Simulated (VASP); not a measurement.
# How long does HSE06 take for SnH3Cl?

The system is SnH3Cl in a periodic box. A run at the HSE06-D4 level (5 atoms, 1×1×1 k mesh) finished in 7.1 min in VASP, with 1 MPI rank on an Intel Xeon 6975P-C (Granite Rapids).

Cell: 5 atoms, edges of 13.000, 12.000 and 12.000 Å, angles of 90°. Single points with forces and stress, run with VASP 6.6.1. Settings: a 1×1×1 k mesh; no spin polarisation. Hardware for each run: 1 MPI rank on an Intel Xeon 6975P-C (Granite Rapids).

| Method | Basis | Gap (eV) | Largest force (eV/Å) | Wall time | Notes |
| --- | --- | --- | --- | --- | --- |
| PBE | PAW (Cl, H, Sn_d), 520 eV | 5.52 | 0.335 | 95 s | also fields on a grid |
| r²SCAN | PAW (Cl_h, H_h, Sn_d), 900 eV | 6.23 | 0.116 | 12 min |  |
| HSE06-D4 | PAW (Cl, H, Sn_d), 520 eV | 6.93 | 0.051 | 7.1 min | PRECFOCK = Fast; also fields on a grid |

No ratio to PBE is drawn for r²SCAN or HSE06-D4, since the runs differ in settings. From PBE to HSE06-D4 the gap goes from 5.52 to 6.93 eV. The time of HSE06-D4 includes a first step with PBE, which took 73 s.

Each step of the HSE06-D4 run was launched with `mpirun -np 1 vasp_gam > vasp.out`.

Each time is the wall time of a single run on a shared host, where other jobs can slow it. Gaps lie between the cell's highest filled and lowest empty level on the k mesh. Results belong to these settings; their convergence is not shown here.
